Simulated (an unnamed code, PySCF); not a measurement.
# C4H8FN at 3 levels of theory: results, times and hardware

C4H8FN (SMILES CC1(F)CNC1) has 14 atoms, and is taken here as neutral and with spin multiplicity 1. A TDDFT calculation at the mPW1PW91/aug-pcSseg-1 level (228 basis functions) finished in PySCF, on 1 thread of an Arm Neoverse N1.

Neighbour distances include: C–F 1.38 Å, C–N 1.47 Å, C–C 1.51 to 1.54 Å, N–H 1.01 Å. Single points, computed with the unnamed code. Hardware for each run: 2 threads of an Intel Xeon at 2.7 GHz.

| Method | Basis | Energy (hartree) | Wall time | Notes |
| --- | --- | --- | --- | --- |
| r²SCAN-D4 | def2-SVP (124 functions) | −311.39228 | 1.8 s | no search from other starts |
| HF | STO-3G (38 functions) | −306.04210 | 0.29 s |  |

No ratio is drawn from the two times, since the runs differ in settings.

Neighbour distances include: C–F 1.38 Å, C–N 1.47 Å, C–C 1.51 to 1.54 Å, N–H 1.01 Å. TDDFT calculation with polarisability, computed with PySCF 2.14.0 (with in-house routines). Settings: aug-pcSseg-1 (228 functions); density fitting; mPW1PW91 (3 singlets and 5 triplets) on 1 thread of an Arm Neoverse N1. Result: lowest singlet excitation 5.52 eV, HOMO–LUMO gap 6.66 eV.

The r²SCAN-D4/def2-SVP run was launched with `dft run input.yaml --threads 2 --pin off --max-ram 4350MiB --events-out events.jsonl --progress --plain --runs-dir runs`.

Each time is the wall time of a single run on a shared host, where other jobs can slow it. The times of the unnamed code are those of a development build of December 2026. Unless noted, its times include a search for a lower state from other starts. The results hold for the settings shown, and need not be converged.
